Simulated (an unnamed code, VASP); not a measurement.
How long does HSE06 take for Zn2C?

The system is a crystal of composition Zn2C. A run at the HSE06 level (3 atoms, 6×6×6 k mesh) needed 91 s in the unnamed code, on 2 threads of an Arm Neoverse V1.

Cell: 3 atoms, space group Fm-3m, edges of 3.646 Å, angles of 60°, 11.42 Å³ per atom. Single points with forces and stress, run with the unnamed code. Settings: a 6×6×6 k mesh; no spin polarisation.

Method  Basis        Gap (eV)  Pressure (GPa)  Wall time  Hardware                    Notes
PBE     PAW, 420 eV  none      4.2             0.56 s     4 threads, Arm Neoverse N1
r²SCAN  PAW, 500 eV  0.08      −0.2            1.3 s      4 threads, Arm Neoverse N1
HSE06   PAW, 420 eV  0.75      1.6             91 s       2 threads, Arm Neoverse V1  also bands on a path
PBE0    PAW, 420 eV  1.38      1.1             80 s       2 threads, Arm Neoverse V1  also bands on a path

No ratio to PBE is drawn for r²SCAN, HSE06 or PBE0, since the runs differ in hardware or settings. HSE06 gives a gap of 0.75 eV where PBE gives none.

Starting cell: 3 atoms, space group Fm-3m, edges of 3.683 Å, angles of 60°, 11.78 Å³ per atom. Relaxations of cell and atoms, run with VASP 6.6.1. Settings: plane waves to 600 eV with PAW (C, Zn); an 8×8×8 k mesh; no spin polarisation. Each one ran with 1 MPI rank on an AMD EPYC 9R45 (Zen 5).

Method  Relaxed volume (Å³/atom)  Gap (eV)
LDA     10.91                     0.19
r²SCAN  11.46                     0.11

The cell relaxes to 11.46 Å³ per atom with r²SCAN, against 10.91 with LDA.

Starting cell: 3 atoms, space group Fm-3m, edges of 3.646 Å, angles of 60°, 11.42 Å³ per atom. Relaxation of cell and atoms, computed with the unnamed code. Further output: fields on a grid. Settings: plane waves to 420 eV with PAW; a 6×6×6 k mesh; no spin polarisation. HSE06 took 84 s on 2 threads of an Arm Neoverse V1. Result: relaxed volume 11.54 Å³/atom, gap 0.69 eV.

The HSE06 (single point) run was launched with:
    dft run input.yaml --threads 2 --pin off --max-ram 2211MiB --backend cpu --events-out ev --progress --plain --runs-dir out

Times are wall-clock times, each measured once on a host shared with other jobs, which makes it rough. The times of the unnamed code are those of a development build of December 2026. Gaps are read on the k mesh, which can miss the band edges. The results hold for the settings shown, and need not be converged.
